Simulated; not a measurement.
The cost of calculations on AlSiSbH4

AlSiSbH4 (SMILES [AlH]1[SiH2][SbH]1) has 7 atoms, and is taken here as neutral and with spin multiplicity 1. A run at the CCSD(T)/def2-TZVPP level (190 basis functions) finished in 46 s, on 2 threads of an AMD EPYC 7B13 (Zen 3). Every run below took under a minute.

Neighbour distances include: Si–Sb 2.63 Å, Al–Sb 2.59 Å, Al–Si 2.35 Å, Sb–H 1.80 Å. Single points, computed with an electronic-structure code. Settings: core potential. Each run used 2 threads of an AMD EPYC 7B13 (Zen 3).

Method     Basis                       Energy (hartree)  Correlation energy (hartree)  HOMO–LUMO gap (eV)  Dipole (D)  Wall time  Notes
LDA        def2-TZVPP (190 functions)  −771.97552        –                             2.36                –           1.2 s
revPBE-D4  def2-TZVPP (190 functions)  −774.53192        –                             2.49                –           2.0 s
B97M-V     def2-TZVPP (190 functions)  −774.44837        –                             2.79                –           8.0 s
r²SCAN-D4  def2-TZVPP (190 functions)  −774.61930        –                             2.79                0.59        4.5 s      also forces
HSE06-D4   def2-TZVPP (190 functions)  −774.33894        –                             3.27                –           3.3 s
PBE0-D4    def2-TZVPP (190 functions)  −774.35388        –                             4.01                –           2.9 s
ωB97X-V    def2-TZVPP (190 functions)  −774.46657        –                             7.86                –           7.5 s
PBE-QIDH   def2-TZVPP (190 functions)  −773.96975        –                             –                   –           5.5 s      14 frozen orbitals
MP2        def2-QZVPP (342 functions)  −773.25544        −0.81088                      –                   –           14 s       14 frozen orbitals
RPA@PBE    def2-TZVPP (190 functions)  −773.27325        −0.89305                      –                   –           4.4 s      14 frozen orbitals
CCSD(T)    def2-TZVPP (190 functions)  −773.02919        −0.60153                      –                   –           46 s       14 frozen orbitals

With matching settings and hardware, PBE-QIDH/def2-TZVPP took about 4.4 times as long as LDA/def2-TZVPP, RPA@PBE/def2-TZVPP about 3.5 times and CCSD(T)/def2-TZVPP about 36 times. No ratio to LDA/def2-TZVPP is drawn for r²SCAN-D4/def2-TZVPP or MP2/def2-QZVPP, since the runs differ in settings.

The CCSD(T)/def2-TZVPP run was launched with:
    dft run in.yaml --threads 2 --pin off --events-out ev --progress --plain --max-ram 4352MiB

Each time is the wall time of a single run on a host shared with other jobs, which makes it rough. The program was a development build of December 2026, and later builds may differ in speed. Unless noted, its times include a search for a lower state from other starts. Results belong to these settings; their convergence is not shown here.
